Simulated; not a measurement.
What PBE and CCSD(T) cost for CH3FGeOS

CH3FGeOS has 8 atoms, and is taken here as neutral and with spin multiplicity 1. A run at the CCSD(T)/def2-TZVPP level (225 basis functions) needed 2.4 min, on 4 threads of an Arm Neoverse V1. Every run below took under five minutes.

Neighbour distances include: Ge–S 2.19 Å, Ge–F 1.73 Å, Ge–O 1.78 Å, Ge–C 2.44 Å. Single points, computed with an electronic-structure code. Each run used 4 threads of an Arm Neoverse V1.

Method     Basis                       Energy (hartree)  Correlation energy (hartree)  HOMO–LUMO gap (eV)  Dipole (D)  Wall time  Notes
PBE-D4     def2-TZVPP (225 functions)  −2689.63768       –                             4.48                1.71        2.3 s      also forces
r²SCAN-D4  def2-TZVPP (225 functions)  −2690.20582       –                             4.99                1.76        4.7 s      also forces
B3LYP-D4   def2-TZVPP (225 functions)  −2690.40919       –                             6.19                1.85        4.3 s      also forces
PBE0-D4    def2-TZVPP (225 functions)  −2689.72304       –                             6.72                –           3.0 s
ωB97X-V    def2-TZVPP (225 functions)  −2690.01868       –                             11.28               –           7.5 s
B2PLYP     def2-TZVPP (225 functions)  −2689.70946       –                             –                   –           5.5 s      17 frozen orbitals
MP2        def2-QZVPP (420 functions)  −2688.44337       −1.40212                      –                   –           19 s       17 frozen orbitals
CCSD(T)    def2-TZVPP (225 functions)  −2688.10999       −1.13220                      –                   –           2.4 min    17 frozen orbitals

At the same numerical settings on the same kind of machine, r²SCAN-D4/def2-TZVPP took about 2.0 times as long as PBE-D4/def2-TZVPP, and B3LYP-D4/def2-TZVPP about 1.9 times. No ratio to PBE-D4/def2-TZVPP is drawn for the other higher levels, since the runs differ in settings.

The CCSD(T)/def2-TZVPP run was launched with:
    dft run in.yaml --threads 4 --pin off --events-out ev --progress --plain --max-ram 10444MiB

Times are wall-clock times, each measured once on a shared host, where other jobs can slow it. The program was a development build of December 2026, and later builds may differ in speed. Unless noted, its times include a search for a lower state from other starts. The results hold for the settings shown, and need not be converged.
